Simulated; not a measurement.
# Timings for CH2B: PBE, CCSD(T) and more

CH2B has 4 atoms, and is taken here as neutral and with spin multiplicity 2. A run at the CCSD(T)/def2-TZVPP level (90 basis functions) took 9.6 s, on 1 thread of an Arm Neoverse V1. Every run below took under a minute.

Neighbour distances: B–C 1.49 Å, B–H 1.21 Å. Single points, computed with an electronic-structure code. Settings: def2-TZVPP (90 functions); unrestricted. Each run used 1 thread of an Arm Neoverse V1.

| Method | Energy (hartree) | Correlation energy (hartree) | Wall time | Notes |
| --- | --- | --- | --- | --- |
| PBE | −63.86052 | – | 5.1 s |  |
| SVWN5 | −63.28161 | – | 1.6 s |  |
| r²SCAN | −63.91859 | – | 15 s |  |
| HF | −63.56764 | – | 1.6 s |  |
| B3LYP | −63.97538 | – | 5.4 s |  |
| PBE0-D4 | −63.87286 | – | 6.0 s |  |
| ωB97M-V | −63.93123 | – | 15 s |  |
| MP2 | −63.75187 | −0.18423 | 1.5 s | 2 frozen orbitals |
| CCSD(T) | −63.80312 | −0.23547 | 9.6 s | 2 frozen orbitals |

No ratio to PBE is drawn for the higher levels, because of different settings or searches for a lower state. ⟨S²⟩ of the unrestricted determinant reaches 1.20, against 0.75 for a pure spin state. MP2 gives 78 % of the correlation energy of CCSD(T). The T1 diagnostic reaches 0.092, so coupled cluster is less dependable here than usual.

The CCSD(T) run was launched with `dft run in.yaml --threads 1 --pin off --max-ram 3480MiB --events-out events.jsonl --progress --plain --runs-dir runs`.

Times are wall-clock times, each measured once on a shared host, where other jobs can slow it. The times of the program are those of a development build of December 2026. Unless noted, its times include a search for a lower state from other starts. Results belong to these settings; their convergence is not shown here.
